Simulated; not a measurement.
# The cost of calculations on CuAl6

CuAl6 has 7 atoms, and is taken here with a charge of −1 and with spin multiplicity 1. A run at the CCSD(T)/def2-SVPD level (178 basis functions) needed 65 s, on 4 threads of an Arm Neoverse N1, building on an earlier run.

Neighbour distances: Cu–Al 2.49 to 2.82 Å, Al–Al 2.54 to 2.99 Å. Single points, run with an electronic-structure code. Settings: no search from other starts; started from an earlier run. Each run used 4 threads of an Arm Neoverse N1.

| Method | Basis | Energy (hartree) | Correlation energy (hartree) | HOMO–LUMO gap (eV) | Wall time | Notes |
| --- | --- | --- | --- | --- | --- | --- |
| LDA | def2-TZVPD (306 functions) | −3086.28294 | – | 0.72 | 6.5 s |  |
| PBE-D4 | def2-TZVPD (306 functions) | −3094.24941 | – | 0.74 | 15 s | also forces |
| r²SCAN-D4 | def2-TZVPD (306 functions) | −3095.08930 | – | 0.85 | 28 s |  |
| CAM-B3LYP-D4 | def2-TZVPD (306 functions) | −3095.30248 | – | 3.42 | 41 s |  |
| HSE06-D4 | def2-TZVPD (306 functions) | −3094.30284 | – | 1.16 | 26 s |  |
| PBE0-D4 | def2-TZVPD (306 functions) | −3094.33799 | – | 1.83 | 34 s |  |
| MP2 | def2-TZVPD (306 functions) | −3091.40237 | −0.98922 | – | 28 s | 39 frozen orbitals |
| CCSD(T) | def2-SVPD (178 functions) | −3090.53227 | −0.83883 | – | 65 s | 39 frozen orbitals |

No ratio to PBE-D4/def2-TZVPD is drawn for the higher levels, since the runs differ in settings.

The CCSD(T)/def2-SVPD run was launched with `dft run in.yaml --threads 4 --pin off --events-out ev --progress --plain --max-ram 4787MiB`.

Each time is the wall time of a single run on a host shared with other jobs, which makes it rough. The program was a development build of December 2026, and later builds may differ in speed. Results belong to these settings; their convergence is not shown here.
